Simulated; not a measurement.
# The cost of calculations on Si2H6O2

Si2H6O2 (SMILES [O][SiH2][OH+][SiH3]) has 10 atoms, and is taken here with a charge of +1 and with spin multiplicity 2. A run at the r²SCAN-D4/def2-SVP level (94 basis functions) finished in 1.6 s, on 2 threads of an Intel Xeon 6975P-C (Granite Rapids). Every run below took under ten seconds.

Neighbour distances: Si–O 1.51 to 1.85 Å, Si–H 1.46 to 1.48 Å, O–H 0.97 Å. Single points, computed with an electronic-structure code. Settings: unrestricted. Each one ran with 2 threads of an Intel Xeon 6975P-C (Granite Rapids).

| Method | Basis | Energy (hartree) | Wall time | Notes |
| --- | --- | --- | --- | --- |
| r²SCAN-D4 | def2-SVP (94 functions) | −732.30355 | 1.6 s | no search from other starts |
| HF | STO-3G (34 functions) | −722.23415 | 0.34 s |  |

No ratio is drawn from the two times, since the runs differ in settings.

The r²SCAN-D4/def2-SVP run was launched with `dft run input.yaml --threads 2 --pin off --max-ram 4350MiB --events-out events.jsonl --progress --plain --runs-dir runs`.

Times are wall-clock times, each measured once on a host shared with other jobs, which makes it rough. The program was a development build of December 2026, and later builds may differ in speed. Unless noted, its times include a search for a lower state from other starts. Results belong to these settings; their convergence is not shown here.
